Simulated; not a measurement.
How long does RPA@PBE take for Zr2N2?

Zr2N2 has 4 atoms, and is taken here as neutral and with spin multiplicity 3, which need not be its ground state. A run at the RPA@PBE/def2-TZVP level (142 basis functions) took 5.0 s, on 4 threads of an Arm Neoverse V1, building on an earlier run. Every run below took under ten seconds.

Neighbour distances: Zr–Zr 2.80 Å, Zr–N 1.91 Å. Single points, run with an electronic-structure code. Settings: def2-TZVP (142 functions); unrestricted; no search from other starts; core potential; started from an earlier run. Each run used 4 threads of an Arm Neoverse V1.

Method     Energy (hartree)  Correlation energy (hartree)  Wall time  Notes
LDA        −202.61452        –                             1.4 s
PBE-D4     −203.60655        –                             2.9 s
r²SCAN-D4  −203.67443        –                             7.5 s
HF         −201.99401        –                             3.0 s
HSE06-D4   −203.52413        –                             3.8 s
LC-ωPBE    −203.58188        –                             6.0 s
PBE0-D4    −203.52998        –                             3.7 s
PBE-QIDH   −203.36478        –                             6.0 s      2 frozen orbitals
RPA@PBE    −203.40354        −1.47789                      5.0 s      2 frozen orbitals

No ratio to PBE-D4 is drawn for the higher levels, because of a start from an earlier run.

The RPA@PBE run was launched with:
    dft run in.yaml --threads 4 --pin off --events-out ev --progress --plain --max-ram 3916MiB

Times are wall-clock times, each measured once on a host shared with other jobs, which makes it rough. The program was a development build of December 2026, and later builds may differ in speed. Results belong to these settings; their convergence is not shown here.
